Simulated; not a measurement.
# C2H6BLi: results and run times by method

C2H6BLi has 10 atoms, and is taken here as neutral and with spin multiplicity 1. A run at the r²SCAN-D4/def2-SVP level (81 basis functions) took 3.6 s, on 1 thread of an Intel Xeon at 2.5 GHz (Skylake/Cascade Lake). Every run below took under ten seconds.

Neighbour distances include: C–C 1.52 Å, B–C 1.47 Å, Li–C 2.07 Å, Li–B 2.11 Å. Single points, computed with an electronic-structure code. Each run used 1 thread of an Intel Xeon at 2.5 GHz (Skylake/Cascade Lake).

| Method | Basis | Energy (hartree) | Wall time | Notes |
| --- | --- | --- | --- | --- |
| r²SCAN-D4 | def2-SVP (81 functions) | −112.00772 | 3.6 s | no search from other starts |
| HF | STO-3G (26 functions) | −109.95747 | 0.43 s |  |

No ratio is drawn from the two times, since the runs differ in settings.

The r²SCAN-D4/def2-SVP run was launched with `dft run input.yaml --threads 1 --pin off --max-ram 2610MiB --events-out events.jsonl --progress --plain --runs-dir runs`.

Each time is the wall time of a single run on a host shared with other jobs, which makes it rough. The program was a development build of December 2026, and later builds may differ in speed. Unless noted, its times include a search for a lower state from other starts. Results belong to these settings; their convergence is not shown here.
